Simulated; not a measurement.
# Ni3Sn: results and run times by method

The system is a crystal of composition Ni3Sn. A relaxation of cell and atoms at the r²SCAN level (4 atoms, 12×12×12 k mesh) needed 1.7 min, on 1 thread of an Intel Xeon at 2.7 GHz. Every run below took under five minutes.

Starting cell: 4 atoms, space group Pm-3m, edges of 3.735 Å, angles of 90°, 13.02 Å³ per atom. Relaxations of cell and atoms, run with an electronic-structure code. Settings: a 12×12×12 k mesh; no spin polarisation. Each one ran with 1 thread of an Intel Xeon at 2.7 GHz.
- PBE-D3(BJ) (plane waves to 420 eV with PAW): 76 s; relaxed volume 12.57 Å³/atom, no gap
- PBEsol (plane waves to 420 eV with PAW): 88 s; relaxed volume 12.43 Å³/atom, no gap
- r²SCAN (plane waves to 500 eV with PAW): 1.7 min; relaxed volume 12.54 Å³/atom, no gap

No ratio to PBE-D3(BJ) is drawn for r²SCAN, since the runs differ in settings.

The r²SCAN run was launched with `dft run input.yaml --threads 1 --pin off --max-ram 2560MiB --backend cpu --events-out ev --progress --plain --runs-dir out`.

Each time is the wall time of a single run on a host shared with other jobs, which makes it rough. The times of the program are those of a development build of December 2026. Results belong to these settings; their convergence is not shown here.
